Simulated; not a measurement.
# Timings for CH4B2O: PBE, MP2 and more

CH4B2O has 8 atoms, and is taken here with a charge of +1 and with spin multiplicity 2. A run at the MP2/def2-QZVPP level (348 basis functions) needed 23 s, on 2 threads of an Arm Neoverse V2. Every run below took under a minute.

Neighbour distances include: B–O 1.34 Å, B–C 1.49 to 1.67 Å, B–B 1.54 Å, O–H 0.96 Å. Single points, computed with an electronic-structure code. Settings: unrestricted. Each one ran with 2 threads of an Arm Neoverse V2.

| Method | Basis | Energy (hartree) | Correlation energy (hartree) | Wall time | Notes |
| --- | --- | --- | --- | --- | --- |
| PBE-D4 | def2-TZVPP (180 functions) | −164.91380 | – | 3.0 s |  |
| r²SCAN-D4 | def2-TZVPP (180 functions) | −165.03382 | – | 7.0 s |  |
| B3LYP-D4 | def2-TZVPP (180 functions) | −165.14063 | – | 4.9 s |  |
| PBE0-D4 | def2-TZVPP (180 functions) | −164.92551 | – | 4.4 s |  |
| ωB97M-V | def2-TZVPP (180 functions) | −165.05286 | – | 25 s |  |
| B2PLYP | def2-TZVPP (180 functions) | −164.98259 | – | 8.0 s | 4 frozen orbitals |
| MP2 | def2-TZVPP (180 functions) | −164.69795 | −0.55183 | 3.4 s | 4 frozen orbitals |
| MP2 | def2-QZVPP (348 functions) | −164.74594 | −0.59211 | 23 s | 4 frozen orbitals |

No ratio to PBE-D4/def2-TZVPP is drawn for the higher levels, because of different settings or searches for a lower state.

The MP2/def2-QZVPP run was launched with `dft run in.yaml --threads 2 --pin off --events-out ev --progress --plain --max-ram 4352MiB`.

Each time is the wall time of a single run on a host shared with other jobs, which makes it rough. The times of the program are those of a development build of December 2026. Unless noted, its times include a search for a lower state from other starts. Results belong to these settings; their convergence is not shown here.
